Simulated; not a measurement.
How long does RPA@PBE take for Os4?

Os4 has 4 atoms, and is taken here as neutral and with spin multiplicity 1. A run at the RPA@PBE/def2-TZVP level (160 basis functions) finished in 33 s, on 4 threads of an Arm Neoverse V1, building on an earlier run.

Neighbour distances: Os–Os 2.29 to 3.27 Å. Single points, computed with an electronic-structure code. Settings: def2-TZVP (160 functions); no search from other starts; core potential; started from an earlier run. Each run used 4 threads of an Arm Neoverse V1.

Method        Energy (hartree)  Correlation energy (hartree)  HOMO–LUMO gap (eV)  Dipole (D)  Wall time  Notes
PBE-D4        −362.89026        –                             0.37                –           3.8 s
r²SCAN-D4     −362.80800        –                             0.62                0.04        8.5 s      also forces
CAM-B3LYP-D4  −362.27528        –                             3.72                –           19 s
PBE0-D4       −362.53532        –                             1.91                –           6.5 s
ωB97M-V       −362.09156        –                             5.30                –           83 s
B2PLYP        −362.05430        –                             –                   –           13 s       no frozen orbitals
MP2           −361.07796        −2.10922                      –                   –           28 s       no frozen orbitals
RPA@PBE       −361.41712        −2.63370                      –                   –           33 s       no frozen orbitals

No ratio to PBE-D4 is drawn for the higher levels, because of different settings or a start from an earlier run.

The RPA@PBE run was launched with:
    dft run in.yaml --threads 4 --pin off --events-out ev --progress --plain --max-ram 3916MiB

Times are wall-clock times, each measured once on a shared host, where other jobs can slow it. The program was a development build of December 2026, and later builds may differ in speed. Results belong to these settings; their convergence is not shown here.
